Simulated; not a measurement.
# What PBE and CCSD(T) cost for C3H9O2Sb

C3H9O2Sb (SMILES CC[O][SbH][O]C) has 15 atoms, and is taken here as neutral and with spin multiplicity 1. A run at the CCSD(T)/def2-TZVPP level (331 basis functions) finished in 21 s, on one NVIDIA H100 GPU and 2 threads of an AMD EPYC 7R13 (Zen 3).

Neighbour distances include: Sb–O 1.95 to 1.96 Å, C–O 1.41 Å, C–C 1.51 Å, Sb–H 1.72 Å. Single points, run with an electronic-structure code. Settings: core potential. Hardware for each run: one NVIDIA H100 GPU and 2 threads of an AMD EPYC 7R13 (Zen 3).

| Method | Basis | Energy (hartree) | Correlation energy (hartree) | HOMO–LUMO gap (eV) | Dipole (D) | Wall time | Notes |
| --- | --- | --- | --- | --- | --- | --- | --- |
| PBE-D4 | def2-TZVPP (331 functions) | −510.22997 | – | 4.56 | 0.69 | 3.3 s | also forces |
| r²SCAN-D4 | def2-TZVPP (331 functions) | −510.49865 | – | 5.09 | 0.70 | 8.0 s | also forces |
| PBE0-D4 | def2-TZVPP (331 functions) | −510.25462 | – | 6.61 | – | 7.5 s |  |
| ωB97M-V | def2-TZVPP (331 functions) | −510.39383 | – | 10.51 | 0.80 | 17 s | also forces |
| ωB97X-V | def2-TZVPP (331 functions) | −510.44825 | – | 10.83 | – | 8.0 s |  |
| B2PLYP | def2-TZVPP (331 functions) | −510.13009 | – | – | – | 7.0 s | 9 frozen orbitals |
| MP2 | def2-QZVPP (637 functions) | −509.62128 | −1.66747 | – | – | 15 s | 9 frozen orbitals |
| CCSD(T) | def2-TZVPP (331 functions) | −509.37509 | −1.43815 | – | – | 21 s | 9 frozen orbitals |

No ratio to PBE-D4/def2-TZVPP is drawn for the higher levels, because of different settings or a GPU on a shared host.

The CCSD(T)/def2-TZVPP run was launched with `dft run in.yaml --threads 2 --pin off --events-out ev --progress --plain --max-ram 32768MiB --backend cuda --devices 0, --max-vram 18GiB`.

Each time is the wall time of a single run on a shared host, where other jobs can slow it. Other jobs may have used the GPU too. The program was a development build of December 2026, and later builds may differ in speed. Unless noted, its times include a search for a lower state from other starts. Results belong to these settings; their convergence is not shown here.
